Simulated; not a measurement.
C8H15N at 3 levels of theory: results, times and hardware

C8H15N (SMILES CCCCCCCC#N) has 24 atoms, and is taken here as neutral and with spin multiplicity 3, which need not be its ground state. A run at the PBE0-D3(BJ)/x2c-TZVPPall level (489 basis functions) needed 59 s, on one NVIDIA H100 GPU and 5 threads of an AMD EPYC 7R13 (Zen 3). Every run below took under five minutes.

Neighbour distances: C–N 1.15 Å, C–C 1.45 to 1.53 Å, C–H 1.09 to 1.10 Å. Single points with forces, run with an electronic-structure code.

Method        Basis                         Energy (hartree)  Dipole (D)  Wall time  Hardware                                            Notes
B3LYP5        6-31G (111 functions)         −368.16650        3.74        24 s       5 threads, AMD EPYC 7R13 (Zen 3)                    unrestricted; scalar-relativistic
BHLYP-D3(BJ)  def2-mTZVP (216 functions)    −368.27961        3.51        90 s       5 threads, AMD EPYC 7R13 (Zen 3)                    unrestricted
PBE0-D3(BJ)   x2c-TZVPPall (489 functions)  −368.23487        3.50        59 s       1 × NVIDIA H100 + 5 threads, AMD EPYC 7R13 (Zen 3)  restricted open-shell; density fitting

No ratio to B3LYP5/6-31G is drawn for BHLYP-D3(BJ)/def2-mTZVP or PBE0-D3(BJ)/x2c-TZVPPall, since the runs differ in hardware or settings. A busy host probably lengthened the runs of B3LYP5/6-31G and PBE0-D3(BJ)/x2c-TZVPPall.

The PBE0-D3(BJ)/x2c-TZVPPall run was launched with:
    dft run in.yaml --threads 5 --pin off --events-out ev --progress --plain --max-ram 66560MiB --backend cuda --devices 0, --max-vram 37GiB

Each time is the wall time of a single run on a shared host, where other jobs can slow it. Other jobs may have used the GPU too. The times of the program are those of a development build of December 2026. Unless noted, its times include a search for a lower state from other starts. Results belong to these settings; their convergence is not shown here.
